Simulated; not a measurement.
# What PBE and r²SCAN cost for HfZrCo2

The system is a crystal of composition HfZrCo2. A relaxation of cell and atoms at the r²SCAN level (4 atoms, 12×12×12 k mesh) finished in 6.6 min, on 1 thread of an Arm Neoverse V1. Every run below took under ten minutes.

Starting cell: 4 atoms, space group Fm-3m, edges of 4.506 Å, angles of 60°, 16.17 Å³ per atom. Relaxations of cell and atoms, computed with an electronic-structure code. Further output: populations. Settings: a 12×12×12 k mesh; spin-polarised. Each one ran with 1 thread of an Arm Neoverse V1.
- PBE (plane waves to 420 eV with PAW): 2.6 min; relaxed volume 16.11 Å³/atom, no gap, net moment 1.85 μB
- r²SCAN (plane waves to 500 eV with PAW): 6.6 min; relaxed volume 16.21 Å³/atom, no gap, net moment 1.94 μB

No cost ratio is given, since the runs differ in settings.

The r²SCAN run was launched with `dft run input.yaml --threads 1 --pin off --max-ram 2560MiB --backend cpu --events-out ev --progress --plain --runs-dir out`.

Times are wall-clock times, each measured once on a shared host, where other jobs can slow it. The program was a development build of December 2026, and later builds may differ in speed. With spin, its times can include a search for a lower state. Some runs may not have reached the lowest state. The results hold for the settings shown, and need not be converged.
